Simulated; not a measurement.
# How long does CCSD(T) take for CH8N2OSi2?

CH8N2OSi2 (SMILES N[SiH2]N([SiH3])C=O) has 14 atoms, and is taken here as neutral and with spin multiplicity 1. A run at the CCSD(T)/def2-SVP level (132 basis functions) took 32 s, on 2 threads of an Arm Neoverse V2. Every run below took under a minute.

Neighbour distances include: Si–N 1.72 to 1.81 Å, C–O 1.22 Å, C–N 1.38 Å, Si–H 1.48 to 1.49 Å. Single points, computed with an electronic-structure code. Hardware for each run: 2 threads of an Arm Neoverse V2.
- MP2 (def2-TZVPP, 320 functions; 14 frozen orbitals): 15 s; energy −805.42108 hartree, correlation energy −1.05840 hartree
- CCSD(T) (def2-SVP, 132 functions; 14 frozen orbitals): 32 s; energy −804.81395 hartree, correlation energy −0.93103 hartree

No ratio is drawn from the two times, since the runs differ in settings.

Another geometry was used too. Neighbour distances include: Si–N 1.72 to 1.78 Å, C–O 1.21 Å, C–N 1.33 Å, Si–H 1.46 Å. Single point, computed with an electronic-structure code. Settings: def2-SVP (132 functions); no search from other starts. r²SCAN-D4 took 2.9 s on 2 threads of an Arm Neoverse V2. Result: energy −806.17396 hartree, HOMO–LUMO gap 5.64 eV.

The CCSD(T)/def2-SVP run was launched with `dft run input.yaml --threads 2 --pin off --max-ram 5220MiB --events-out events.jsonl --progress --plain --runs-dir runs`.

Times are wall-clock times, each measured once on a shared host, where other jobs can slow it. The times of the program are those of a development build of December 2026. Unless noted, its times include a search for a lower state from other starts. Results belong to these settings; their convergence is not shown here.
